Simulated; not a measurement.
# What PBE and HSE06 cost for SrSc2O4

The system is a crystal of composition SrSc2O4. A run at the HSE06 level (14 atoms, 4×4×4 k mesh) needed 88 s, on one NVIDIA H100 GPU and 2 threads of an AMD EPYC 7R13 (Zen 3).

Cell: 14 atoms, space group Fd-3m, edges of 6.545 Å, angles of 60°, 14.16 Å³ per atom. Single points with forces, stress and bands on a path, run with an electronic-structure code. Settings: no spin polarisation. Hardware for each run: one NVIDIA H100 GPU and 2 threads of an AMD EPYC 7R13 (Zen 3).

| Method | Basis | k mesh | Gap (eV) | Pressure (GPa) | Largest force (eV/Å) | Wall time | Notes |
| --- | --- | --- | --- | --- | --- | --- | --- |
| PBE | PAW, 420 eV | 6×6×6 | 3.57 | 2.4 | 0.128 | 5.2 s | also fields on a grid |
| r²SCAN | PAW, 500 eV | 6×6×6 | 4.07 | 0.0 | 0.000 | 4.3 s |  |
| HSE06 | PAW, 420 eV | 4×4×4 | 5.31 | −0.6 | 0.008 | 88 s |  |
| PBE0 | PAW, 420 eV | 4×4×4 | 6.07 | −0.6 | 0.002 | 92 s |  |

No ratio to PBE is drawn for r²SCAN, HSE06 or PBE0, since the runs differ in settings.

Starting cell: 14 atoms, space group Fd-3m, edges of 6.583 Å, angles of 60°, 14.41 Å³ per atom. Relaxations of cell and atoms, run with an electronic-structure code. Settings: a 4×4×4 k mesh; no spin polarisation. Each run used one NVIDIA H100 GPU and 2 threads of an AMD EPYC 7R13 (Zen 3).

| Method | Basis | Relaxed volume (Å³/atom) | Gap (eV) | Wall time | Notes |
| --- | --- | --- | --- | --- | --- |
| PBEsol | PAW, 420 eV | 13.92 | 3.53 | 18 s | also fields on a grid |
| r²SCAN | PAW, 500 eV | 14.16 | 4.07 | 12 s |  |

No cost ratio is given, since the runs differ in settings.

Each time is the wall time of a single run on a host shared with other jobs, which makes it rough. Other jobs may have used the GPU too. The program was a development build of December 2026, and later builds may differ in speed. Gaps are read on the k mesh, which can miss the band edges. The results hold for the settings shown, and need not be converged.
